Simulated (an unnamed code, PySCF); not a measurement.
How long does PBE0 take for C4H8OSi2?

C4H8OSi2 (SMILES C#C[SiH2]O[SiH2]C=C) has 15 atoms, and is taken here as neutral and with spin multiplicity 1. An NMR calculation at the PBE0/pcSseg-1 level (173 basis functions) finished in 57 s in PySCF, on 1 thread of an Intel Xeon at 2.5 GHz.

Neighbour distances include: Si–O 1.62 Å, Si–C 1.85 to 1.88 Å, C–C 1.20 to 1.32 Å, Si–H 1.46 to 1.47 Å. NMR calculations, computed with PySCF 2.14.0 (with in-house routines). Settings: density fitting. Hardware for each run: 1 thread of an Intel Xeon at 2.5 GHz.

Method  Basis                     Mean C shielding (ppm)  Mean H shielding (ppm)  HOMO–LUMO gap (eV)  Wall time  Notes
revPBE  IGLO-II (228 functions)   71.2                    26.65                   5.45                1.8 min
PBE0    pcSseg-1 (173 functions)  67.7                    26.39                   7.53                57 s       also field gradients

No cost ratio is given, since the runs differ in settings.

Another geometry was used too. Neighbour distances include: Si–O 1.62 Å, Si–C 1.85 to 1.88 Å, C–C 1.20 to 1.32 Å, Si–H 1.46 Å. Single point, computed with the unnamed code. Settings: def2-SVP (146 functions); no search from other starts. r²SCAN-D4 result: energy −810.88887 hartree.

The r²SCAN-D4/def2-SVP run was launched with:
    dft run input.yaml --threads 4 --pin off --max-ram 7830MiB --events-out events.jsonl --progress --plain --runs-dir runs

Times are wall-clock times, each measured once on a shared host, where other jobs can slow it. Results belong to these settings; their convergence is not shown here.
